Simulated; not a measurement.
# BeZn2Se3 at 2 levels of theory: results, times and hardware

The system is a crystal of composition BeZn2Se3. A run at the r²SCAN level (6 atoms, 10×10×10 k mesh) needed 3.3 min, on 1 thread of an Intel Xeon at 2.5 GHz (Skylake/Cascade Lake), building on an earlier run.

Cell: 6 atoms, space group I-4m2, edges of 8.847 Å, angles of 154.5°, 154.5° and 36.4°, 21.36 Å³ per atom. Single points, computed with an electronic-structure code. Settings: a 10×10×10 k mesh; no spin polarisation. Each one ran with 1 thread of an Intel Xeon at 2.5 GHz (Skylake/Cascade Lake).

| Method | Basis | Gap (eV) | Pressure (GPa) | Wall time | Notes |
| --- | --- | --- | --- | --- | --- |
| PBE | PAW, 420 eV | 1.83 | 0.0 | 11 min | also forces, stress, bands on a path, DOS, Bader charges, populations and fields on a grid |
| r²SCAN | PAW, 500 eV | 2.41 | – | 3.3 min | started from an earlier run; also analysis of states |

No ratio is drawn from the two times, since the runs differ in settings.

The r²SCAN run was launched with `dft run input.yaml --threads 1 --pin off --max-ram 2560MiB --backend cpu --events-out ev --progress --plain --runs-dir out`.

Each time is the wall time of a single run on a shared host, where other jobs can slow it. The program was a development build of December 2026, and later builds may differ in speed. Gaps are read on the k mesh, which can miss the band edges. Results belong to these settings; their convergence is not shown here.
